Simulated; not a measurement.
# NaTaI6 at 2 levels of theory: results, times and hardware

The system is a periodic cell of composition NaTaI6. A relaxation of cell and atoms at the r²SCAN+rVV10 level (8 atoms, 4×4×4 k mesh) finished in 2.6 min, on 4 threads of an Arm Neoverse V2. Every run below took under five minutes.

Starting cell: 8 atoms, edges of 7.228, 7.219 and 7.775 Å, angles of 62.5°, 90.1° and 60°, 37.10 Å³ per atom. Relaxation of cell and atoms, computed with an electronic-structure code. Further output: fields on a grid. Settings: plane waves to 500 eV with PAW; a 4×4×4 k mesh; no spin polarisation. r²SCAN+rVV10 took 2.6 min on 4 threads of an Arm Neoverse V2. Result: relaxed volume 37.57 Å³/atom, gap 1.13 eV.

Starting cell: 8 atoms, space group P1, edges of 7.238, 7.122 and 7.706 Å, angles of 62.9°, 90.3° and 60.2°, 36.59 Å³ per atom. Relaxation of cell and atoms, computed with an electronic-structure code. Settings: plane waves to 420 eV with PAW; a 4×4×4 k mesh; no spin polarisation. PBEsol took 93 s on 4 threads of an Arm Neoverse V2. Result: relaxed volume 37.09 Å³/atom, gap 0.86 eV.

The r²SCAN+rVV10 run was launched with `dft run input.yaml --threads 4 --pin off --max-ram 4608MiB --backend cpu --events-out ev --progress --plain --runs-dir out`.

Times are wall-clock times, each measured once on a shared host, where other jobs can slow it. The times of the program are those of a development build of December 2026. Gaps are read on the k mesh, which can miss the band edges. The results hold for the settings shown, and need not be converged.
